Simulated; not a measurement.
# Timings for Cu24: PBE and r²SCAN

The system is a slab of composition Cu24. A run at the r²SCAN level (24 atoms, 4×6×1 k mesh) took 2.1 min, on 12 threads of an Arm Neoverse N1. Every run below took under five minutes.

Starting cell: 24 atoms, edges of 7.669, 3.615 and 24.083 Å, angles of 90°, 90° and 76.4°. Relaxation of the atoms, computed with an electronic-structure code. Further output: fields on a grid. Settings: plane waves to 420 eV with PAW; a 12×12×1 k mesh; no spin polarisation. PBE took 3.5 min on 8 threads of an Intel Xeon 6975P-C (Granite Rapids). Result: no gap.

Another structure of this composition: 24 atoms, edges of 7.700, 5.134 and 25.287 Å, angles of 90°, 90° and 60°. Single point with forces, computed with an electronic-structure code. Settings: plane waves to 500 eV with PAW; a 4×6×1 k mesh; no spin polarisation. r²SCAN took 2.1 min on 12 threads of an Arm Neoverse N1. Result: no gap, largest force 0.333 eV/Å.

The r²SCAN run was launched with `dft run input.yaml --threads 12 --pin off --max-ram 20480MiB --backend cpu --events-out ev --progress --plain --runs-dir out`.

Times are wall-clock times, each measured once on a host shared with other jobs, which makes it rough. The program was a development build of December 2026, and later builds may differ in speed. The results hold for the settings shown, and need not be converged.
